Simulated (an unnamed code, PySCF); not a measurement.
# How long does PBE0 take for C4H8F3N?

C4H8F3N (SMILES CNCCC(F)(F)F) has 16 atoms, and is taken here as neutral and with spin multiplicity 1. An NMR calculation at the PBE0/pcSseg-1 level (176 basis functions) took 26 s in PySCF, on 1 thread of an Arm Neoverse V1.

Neighbour distances include: C–F 1.34 Å, C–N 1.45 Å, C–C 1.51 to 1.53 Å, N–H 1.02 Å. NMR calculations with field gradients, run with PySCF 2.14.0 (with in-house routines). Settings: density fitting. Each run used 1 thread of an Arm Neoverse V1.

| Method | Basis | Mean C shielding (ppm) | Mean H shielding (ppm) | HOMO–LUMO gap (eV) | Wall time | Notes |
| --- | --- | --- | --- | --- | --- | --- |
| LDA | IGLO-II (224 functions) | 112.9 | 29.26 | 5.47 | 31 s |  |
| PBE0 | pcSseg-1 (176 functions) | 120.3 | 29.48 | 7.99 | 26 s | also fields on a grid |

No ratio is drawn from the two times, since the runs differ in settings.

Another geometry was used too. Neighbour distances include: C–F 1.34 Å, C–N 1.45 Å, C–C 1.51 to 1.54 Å, N–H 1.01 Å. Single point, run with the unnamed code. Settings: def2-SVP (152 functions); no search from other starts. r²SCAN-D4 result: energy −510.89231 hartree.

The r²SCAN-D4/def2-SVP run was launched with `dft run input.yaml --threads 4 --pin off --max-ram 7830MiB --events-out events.jsonl --progress --plain --runs-dir runs`.

Times are wall-clock times, each measured once on a host shared with other jobs, which makes it rough. The unnamed code was a development build of December 2026. Results belong to these settings; their convergence is not shown here.
